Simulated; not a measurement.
Timings for CF2Si: r²SCAN, CCSD(T) and more

CF2Si (SMILES FC(F)=[Si]) has 4 atoms, and is taken here as neutral and with spin multiplicity 3, which need not be its ground state. A run at the CCSD(T)/def2-TZVPP level (135 basis functions) needed 34 s, on 1 thread of an Intel Xeon Platinum 8488C (Sapphire Rapids). Every run below took under a minute.

Neighbour distances: Si–C 1.91 Å, C–F 1.34 Å. Single points, run with an electronic-structure code. Settings: unrestricted. Each run used 1 thread of an Intel Xeon Platinum 8488C (Sapphire Rapids).

Method     Basis                    Energy (hartree)  Wall time  Notes
r²SCAN-D4  def2-SVP (60 functions)  −526.74664        1.5 s      no search from other starts
HF         STO-3G (24 functions)    −518.96528        0.24 s

No cost ratio is given, since the runs differ in settings.

Another geometry was used too. Neighbour distances: Si–C 1.88 Å, C–F 1.32 Å. Single point, computed with an electronic-structure code. Settings: def2-TZVPP (135 functions); unrestricted. CCSD(T) (8 frozen orbitals) took 34 s on 1 thread of an Intel Xeon Platinum 8488C (Sapphire Rapids). Result: energy −526.43202 hartree, correlation energy −0.75169 hartree.

The CCSD(T)/def2-TZVPP run was launched with:
    dft run input.yaml --threads 1 --pin off --max-ram 2610MiB --events-out events.jsonl --progress --plain --runs-dir runs

Times are wall-clock times, each measured once on a shared host, where other jobs can slow it. The program was a development build of December 2026, and later builds may differ in speed. Unless noted, its times include a search for a lower state from other starts. The results hold for the settings shown, and need not be converged.
